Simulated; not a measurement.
# What HF and r²SCAN cost for C2H6ClLiSi

C2H6ClLiSi has 11 atoms, and is taken here as neutral and with spin multiplicity 1. A run at the r²SCAN-D4/def2-SVP level (103 basis functions) needed 2.3 s, on 2 threads of an Arm Neoverse V1. Every run below took under ten seconds.

Neighbour distances include: Si–C 1.89 Å, Li–Cl 1.98 Å, C–C 1.33 Å, Li–C 2.38 to 2.39 Å. Single points, run with an electronic-structure code. Each one ran with 2 threads of an Arm Neoverse V1.
- r²SCAN-D4 (def2-SVP, 103 functions; no search from other starts): 2.3 s; energy −836.66970 hartree
- HF (STO-3G, 39 functions): 0.26 s; energy −825.90087 hartree

No ratio is drawn from the two times, since the runs differ in settings.

The r²SCAN-D4/def2-SVP run was launched with `dft run input.yaml --threads 2 --pin off --max-ram 4350MiB --events-out events.jsonl --progress --plain --runs-dir runs`.

Times are wall-clock times, each measured once on a host shared with other jobs, which makes it rough. The program was a development build of December 2026, and later builds may differ in speed. Unless noted, its times include a search for a lower state from other starts. Results belong to these settings; their convergence is not shown here.
